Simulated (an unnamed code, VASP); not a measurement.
# How long does r²SCAN take for PrSb?

The system is a crystal of composition PrSb. A run at the r²SCAN level (2 atoms, 10×10×10 k mesh) finished in 6.3 min in VASP, with 1 MPI rank on an AMD EPYC 9R14 (Zen 4).

Starting cell: 8 atoms, space group Pm-3m, edges of 6.178 Å, angles of 90°, 29.47 Å³ per atom. Relaxation of cell and atoms, run with the unnamed code. Settings: plane waves to 660 eV with PAW (another set); a 3×3×3 k mesh; no spin polarisation; PBE. Result: relaxed volume 33.99 Å³/atom, no gap.

Another cell: 2 atoms, space group Pm-3m, edges of 3.894 Å, angles of 90°, 29.53 Å³ per atom. Single point with populations and fields on a grid, computed with VASP 6.6.1. Settings: plane waves to 520 eV with PAW (Pr, Sb); a 10×10×10 k mesh; spin-polarised. r²SCAN took 6.3 min with 1 MPI rank on an AMD EPYC 9R14 (Zen 4). Result: no gap, pressure 1.0 GPa, net moment 2.25 μB.

The time of r²SCAN includes a first step with PBE, which took 91 s.

Each step of the r²SCAN run was launched with `mpirun -np 1 vasp_std > vasp.out`.

Each time is the wall time of a single run on a shared host, where other jobs can slow it. The unnamed code was a development build of December 2026. Some runs may not have reached the lowest state. Results belong to these settings; their convergence is not shown here.
